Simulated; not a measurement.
# AlSiH4F at 2 levels of theory: results, times and hardware

AlSiH4F (SMILES [F][AlH2-][SiH2+]) has 7 atoms, and is taken here as neutral and with spin multiplicity 1. A run at the r²SCAN-D4/def2-SVP level (70 basis functions) needed 0.56 s, on 2 threads of an Intel Xeon 6975P-C (Granite Rapids). Every run below took under ten seconds.

Neighbour distances: Al–Si 2.52 Å, Al–F 1.67 Å, Si–H 1.48 to 1.49 Å, Al–H 1.56 Å. Single points, run with an electronic-structure code. Each run used 2 threads of an Intel Xeon 6975P-C (Granite Rapids).

| Method | Basis | Energy (hartree) | HOMO–LUMO gap (eV) | Wall time | Notes |
| --- | --- | --- | --- | --- | --- |
| r²SCAN-D4 | def2-SVP (70 functions) | −633.79763 | 1.55 | 0.56 s | no search from other starts |
| HF | STO-3G (27 functions) | −624.92441 | – | 0.08 s |  |

No cost ratio is given, since the runs differ in settings.

The r²SCAN-D4/def2-SVP run was launched with `dft run input.yaml --threads 2 --pin off --max-ram 4350MiB --events-out events.jsonl --progress --plain --runs-dir runs`.

Each time is the wall time of a single run on a shared host, where other jobs can slow it. The program was a development build of December 2026, and later builds may differ in speed. Unless noted, its times include a search for a lower state from other starts. The results hold for the settings shown, and need not be converged.
